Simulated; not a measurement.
# Timings for Pb4SnS5: PBEsol and r²SCAN

The system is a crystal of composition Pb4SnS5. A relaxation of cell and atoms at the r²SCAN+rVV10 level (10 atoms, 8×8×8 k mesh) finished in 2.5 min, on 4 threads of an Arm Neoverse V2.

Starting cell: 10 atoms, space group I4/mmm, edges of 14.970 Å, angles of 164.1°, 164.1° and 22.6°, 25.30 Å³ per atom. Relaxation of cell and atoms, computed with an electronic-structure code. Further output: fields on a grid. Settings: plane waves to 500 eV with PAW; an 8×8×8 k mesh; no spin polarisation. r²SCAN+rVV10 took 2.5 min on 4 threads of an Arm Neoverse V2. Result: relaxed volume 25.86 Å³/atom, gap 0.18 eV.

Starting cell: 10 atoms, space group I4/mmm, edges of 15.335 Å, angles of 164.2°, 164.2° and 22.4°, 26.64 Å³ per atom. Relaxation of cell and atoms, run with an electronic-structure code. Settings: plane waves to 420 eV with PAW; an 8×8×8 k mesh; no spin polarisation. PBEsol took 57 s on 4 threads of an Arm Neoverse V2. Result: relaxed volume 25.30 Å³/atom, gap 0.13 eV.

The r²SCAN+rVV10 run was launched with `dft run input.yaml --threads 4 --pin off --max-ram 4608MiB --backend cpu --events-out ev --progress --plain --runs-dir out`.

Times are wall-clock times, each measured once on a host shared with other jobs, which makes it rough. The program was a development build of December 2026, and later builds may differ in speed. Gaps are read on the k mesh, which can miss the band edges. Results belong to these settings; their convergence is not shown here.
